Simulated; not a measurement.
Timings for TlF: PBE, G₀W₀@PBE and more

The system is a crystal of composition TlF. A run at the G₀W₀@PBE level (4 atoms, 6×6×2 k mesh) took 28 min, on 2 threads of an Intel Xeon Platinum 8488C (Sapphire Rapids).

Cell: 4 atoms, space group P6_3/mmc, edges of 4.616, 4.616 and 5.579 Å, angles of 90°, 90° and 120°, 25.74 Å³ per atom. Single points, computed with an electronic-structure code. Settings: no spin polarisation.

Method      Basis        k mesh  Gap (eV)  Pressure (GPa)  Wall time  Hardware                                                Notes
PBE         PAW, 420 eV  6×6×6   2.96      1.8             4.2 s      2 threads, Arm Neoverse V1                              also forces, stress and bands on a path
r²SCAN      PAW, 500 eV  6×6×4   3.31      0.0             6.8 s      2 threads, Arm Neoverse V1                              also forces and stress
HSE06       PAW, 420 eV  6×6×2   3.99      1.5             34 s       4 threads, Arm Neoverse N1                              also forces, stress and fields on a grid
PBE0        PAW, 420 eV  6×6×4   4.69      1.3             3.4 min    2 threads, Arm Neoverse V1                              also forces, stress, bands on a path and fields on a grid
G₀W₀@HSE06  PAW, 420 eV  6×6×2   5.09      –               8.9 min    2 threads, Intel Xeon Platinum 8488C (Sapphire Rapids)  387 empty bands; screening to 140 eV; contour deformation
G₀W₀@PBE    PAW, 420 eV  6×6×2   4.58      –               28 min     2 threads, Intel Xeon Platinum 8488C (Sapphire Rapids)  711 empty bands; screening to 210 eV; contour deformation

No ratio to PBE is drawn for the higher levels, since the runs differ in hardware or settings. The 5.09 eV of G₀W₀@HSE06 is a quasiparticle gap; its starting point has 3.99 eV.

Starting cell: 4 atoms, space group P6_3mc, edges of 4.538, 4.538 and 6.479 Å, angles of 90°, 90° and 120°, 28.89 Å³ per atom. Relaxations of cell and atoms, run with an electronic-structure code. Further output: fields on a grid. Settings: a 6×6×4 k mesh; no spin polarisation. Each one ran with 2 threads of an Arm Neoverse V1.

Method  Basis        Relaxed volume (Å³/atom)  Gap (eV)  Wall time
PBEsol  PAW, 420 eV  25.33                     2.93      42 s
r²SCAN  PAW, 500 eV  25.74                     3.31      76 s

No ratio is drawn from the two times, since the runs differ in settings.

The G₀W₀@PBE run was launched with:
    dft run input.yaml --threads 2 --pin off --max-ram 3686MiB --backend cpu --events-out ev --progress --plain --runs-dir out

Each time is the wall time of a single run on a host shared with other jobs, which makes it rough. The program was a development build of December 2026, and later builds may differ in speed. Gaps are read on the k mesh, which can miss the band edges. The results hold for the settings shown, and need not be converged.
